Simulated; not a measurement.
# The cost of calculations on C6H7ClO

C6H7ClO (SMILES CC(=O)CC1(Cl)C=C1) has 15 atoms, and is taken here as neutral and with spin multiplicity 1. A run at the CCSD(T)/def2-SVP level (151 basis functions) finished in 1.8 min, on 2 threads of an Intel Xeon at 2.5 GHz (Skylake/Cascade Lake). Every run below took under five minutes.

Neighbour distances: C–Cl 1.83 Å, C–O 1.21 Å, C–C 1.31 to 1.53 Å, C–H 1.09 to 1.10 Å. Single points, run with an electronic-structure code. Hardware for each run: 2 threads of an Intel Xeon at 2.5 GHz (Skylake/Cascade Lake).

| Method | Basis | Energy (hartree) | Correlation energy (hartree) | HOMO–LUMO gap (eV) | Dipole (D) | Wall time | Notes |
| --- | --- | --- | --- | --- | --- | --- | --- |
| PBE0 | def2-SVPD (226 functions) | −767.33579 | – | 6.62 | 2.65 | 26 s | also forces |
| MP2 | def2-TZVPP (357 functions) | −767.07074 | −1.38837 | – | – | 45 s | 12 frozen orbitals |
| CCSD(T) | def2-SVP (151 functions) | −766.39880 | −1.21977 | – | – | 1.8 min | 12 frozen orbitals |

No ratio to PBE0/def2-SVPD is drawn for MP2/def2-TZVPP or CCSD(T)/def2-SVP, since the runs differ in settings.

Another geometry was used too. Neighbour distances: C–Cl 1.80 Å, C–O 1.20 Å, C–C 1.31 to 1.53 Å, C–H 1.06 to 1.09 Å. Single point, run with an electronic-structure code. Settings: def2-SVP (151 functions); no search from other starts. r²SCAN-D4 took 6.9 s on 2 threads of an Intel Xeon at 2.5 GHz (Skylake/Cascade Lake). Result: energy −767.60933 hartree, HOMO–LUMO gap 4.41 eV.

The CCSD(T)/def2-SVP run was launched with `dft run input.yaml --threads 2 --pin off --max-ram 5220MiB --events-out events.jsonl --progress --plain --runs-dir runs`.

Times are wall-clock times, each measured once on a shared host, where other jobs can slow it. The times of the program are those of a development build of December 2026. Unless noted, its times include a search for a lower state from other starts. Results belong to these settings; their convergence is not shown here.
